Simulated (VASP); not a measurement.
# AgSi: results and run times by method

The system is a crystal of composition AgSi. A run at the r²SCAN level (2 atoms, 14×14×14 k mesh) needed 70 s in VASP, with 1 MPI rank on an Intel Xeon Platinum 8375C (Ice Lake). Every run below took under five minutes.

Starting cell: 2 atoms, space group Pm-3m, edges of 3.272 Å, angles of 90°, 17.52 Å³ per atom. Relaxation of cell and atoms, run with VASP 6.6.1. Settings: plane waves to 600 eV with PAW (Ag, Si); a 10×10×10 k mesh; no spin polarisation. PBE took 41 s with 1 MPI rank on an AMD EPYC 7R13 (Zen 3). Result: relaxed volume 17.37 Å³/atom, no gap.

Another cell: 2 atoms, space group Pm-3m, edges of 3.090 Å, angles of 90°, 14.75 Å³ per atom. Single point, computed with VASP 6.6.1. Settings: plane waves to 520 eV with PAW (Ag, Si); a 14×14×14 k mesh; no spin polarisation. r²SCAN took 70 s with 1 MPI rank on an Intel Xeon Platinum 8375C (Ice Lake). Result: no gap, pressure 20.1 GPa.

The time of r²SCAN includes a first step with PBE, which took 14 s.

Each step of the r²SCAN run was launched with `mpirun -np 1 vasp_std > vasp.out`.

Times are wall-clock times, each measured once on a shared host, where other jobs can slow it. The results hold for the settings shown, and need not be converged.
